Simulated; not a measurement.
# The cost of calculations on Si2H2OCl

Si2H2OCl (SMILES O=[Si][SiH2]Cl) has 6 atoms, and is taken here as neutral and with spin multiplicity 2. A run at the r²SCAN-D4/def2-SVP level (78 basis functions) finished in 6.9 s, on 1 thread of an Intel Xeon at 2.5 GHz (Skylake/Cascade Lake). Every run below took under ten seconds.

Neighbour distances: Si–Cl 2.05 Å, Si–Si 2.31 Å, Si–O 1.51 Å, Si–H 1.47 Å. Single points, run with an electronic-structure code. Settings: unrestricted. Each run used 1 thread of an Intel Xeon at 2.5 GHz (Skylake/Cascade Lake).
- r²SCAN-D4 (def2-SVP, 78 functions; no search from other starts): 6.9 s; energy −1115.10500 hartree
- HF (STO-3G, 34 functions): 4.8 s; energy −1100.77152 hartree

No ratio is drawn from the two times, since the runs differ in settings. ⟨S²⟩ of the unrestricted determinant reaches 1.32, against 0.75 for a pure spin state.

The r²SCAN-D4/def2-SVP run was launched with `dft run input.yaml --threads 1 --pin off --max-ram 2610MiB --events-out events.jsonl --progress --plain --runs-dir runs`.

Each time is the wall time of a single run on a shared host, where other jobs can slow it. The program was a development build of December 2026, and later builds may differ in speed. Unless noted, its times include a search for a lower state from other starts. Results belong to these settings; their convergence is not shown here.
